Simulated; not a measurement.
# Timings for TaAgF6: PBE and r²SCAN

The system is a crystal of composition TaAgF6. A relaxation of cell and atoms at the r²SCAN level (16 atoms, 4×4×2 k mesh) took 2.9 min, on 1 thread of an Arm Neoverse V1. Every run below took under five minutes.

Starting cell: 16 atoms, space group P4_2/mcm, edges of 5.116, 5.116 and 9.674 Å, angles of 90°, 15.82 Å³ per atom. Relaxations of cell and atoms, run with an electronic-structure code. Settings: a 4×4×2 k mesh; no spin polarisation.

| Method | Basis | Relaxed volume (Å³/atom) | Gap (eV) | Wall time | Hardware |
| --- | --- | --- | --- | --- | --- |
| PBE | PAW, 420 eV | 15.96 | 3.57 | 45 s | 1 thread, Arm Neoverse V2 |
| r²SCAN | PAW, 500 eV | 14.66 | 3.95 | 2.9 min | 1 thread, Arm Neoverse V1 |

No cost ratio is given, since the runs differ in hardware and settings.

The r²SCAN run was launched with `dft run input.yaml --threads 1 --pin off --max-ram 2560MiB --backend cpu --events-out ev --progress --plain --runs-dir out`.

Each time is the wall time of a single run on a host shared with other jobs, which makes it rough. The times of the program are those of a development build of December 2026. Gaps are read on the k mesh, which can miss the band edges. The results hold for the settings shown, and need not be converged.
